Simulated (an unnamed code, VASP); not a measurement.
# Si64C: PBEsol and HSE06

The system is a supercell of composition Si64C with a charge of +4 per cell. A run at the HSE06 level (65 atoms, 1×1×1 shifted k mesh) took 4.1 min in the unnamed code, on 7 threads of an Arm Neoverse V2.

Cell: 65 atoms, edges of 10.866 Å, angles of 90°, 19.74 Å³ per atom. Single point with forces, populations and analysis of states, run with the unnamed code. Settings: plane waves to 420 eV with PAW; a 1×1×1 shifted k mesh; no spin polarisation; symmetry off. HSE06 took 4.1 min on 7 threads of an Arm Neoverse V2. Result: largest force 0.308 eV/Å.

At one k point in this cell, the results of HSE06 may be off.

Cell: 65 atoms, edges of 10.866 Å, angles of 90°, 19.74 Å³ per atom. Its atoms' positions may differ from those above. Single point with forces, stress and populations, run with VASP 6.6.1. Settings: plane waves to 520 eV with PAW (C, Si); a 1×1×1 shifted k mesh; spin-polarised; symmetry off. Result: largest force 0.090 eV/Å.

The HSE06 run was launched with `dft run in.yaml --threads 7 --pin off --max-ram 13300MiB --runs-dir r --events-out ev --progress --plain`.

Each time is the wall time of a single run on a shared host, where other jobs can slow it. The unnamed code was a development build of December 2026, and later builds may differ in speed. Results belong to these settings; their convergence is not shown here.
